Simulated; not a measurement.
# CFO2 at 6 levels of theory: results, times and hardware

CFO2 (SMILES O=C=O.[F-]) has 4 atoms, and is taken here with a charge of −1 and with spin multiplicity 1. A run at the CCSD(T)/def2-TZVPPD level (157 basis functions) needed 8.5 s, on 2 threads of an Arm Neoverse V1.

Neighbour distances: C–O 1.22 Å. No bond of normal length joins F and CO2, which come within 1.83 Å. Single points, computed with an electronic-structure code. Settings: def2-TZVPPD (157 functions). Hardware for each run: 2 threads of an Arm Neoverse V1.

| Method | Energy (hartree) | Correlation energy (hartree) | HOMO–LUMO gap (eV) | Wall time | Notes |
| --- | --- | --- | --- | --- | --- |
| PBE-D4 | −288.32706 | – | – | 1.1 s |  |
| r²SCAN-D4 | −288.47167 | – | – | 2.4 s |  |
| B3LYP-D4 | −288.60799 | – | – | 1.8 s |  |
| PBE0-D4 | −288.30104 | – | 7.00 | 1.6 s |  |
| ωB97M-V | −288.52859 | – | – | 4.9 s |  |
| CCSD(T) | −288.11494 | −0.92600 | – | 8.5 s | 4 frozen orbitals |

At the same numerical settings on the same kind of machine, r²SCAN-D4 took about 2.1 times as long as PBE-D4, ωB97M-V about 4.3 times and CCSD(T) about 7.4 times.

The CCSD(T) run was launched with `dft run in.yaml --threads 2 --pin off --events-out ev --progress --plain --max-ram 5222MiB`.

Each time is the wall time of a single run on a shared host, where other jobs can slow it. The times of the program are those of a development build of December 2026. Unless noted, its times include a search for a lower state from other starts. Results belong to these settings; their convergence is not shown here.
